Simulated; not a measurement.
Cu31I33 at 2 levels of theory: results, times and hardware

The system is a supercell of composition Cu31I33 with a charge of +1 per cell. A run at the HSE06 level (64 atoms, 1×1×1 shifted k mesh) needed 2.7 min, on one NVIDIA GB200 GPU and 8 threads of an Arm Neoverse V2.

Cell: 64 atoms, edges of 11.882 Å, angles of 90°, 26.21 Å³ per atom. Single point with forces, populations and analysis of states, run with an electronic-structure code. Settings: plane waves to 420 eV with PAW; a 1×1×1 shifted k mesh; spin-polarised; symmetry off. HSE06 took 2.7 min on one NVIDIA GB200 GPU and 8 threads of an Arm Neoverse V2. Result: largest force 0.330 eV/Å.

At one k point in this cell, the results of HSE06 may be off.

Starting cell: 64 atoms, edges of 11.882 Å, angles of 90°, 26.21 Å³ per atom. Its atoms' positions may differ from those above. Relaxation of the atoms, run with an electronic-structure code. Further output: populations. Settings: plane waves to 420 eV with PAW; a 1×1×1 shifted k mesh; spin-polarised; symmetry off. PBEsol took 24 s on one NVIDIA GB200 GPU and 8 threads of an Arm Neoverse V2. Result: no gap.

The HSE06 run was launched with:
    dft run in.yaml --threads 8 --pin off --max-ram 118750MiB --runs-dir r --events-out ev --progress --plain --backend cuda --devices 0, --max-vram 170GiB

Each time is the wall time of a single run on a host shared with other jobs, which makes it rough. Other jobs may have used the GPU too. The times of the program are those of a development build of December 2026. With spin, its times can include a search for a lower state. The 1×1×1 mesh is coarse, and a denser one would cost more. Some runs may not have reached the lowest state. Results belong to these settings; their convergence is not shown here.
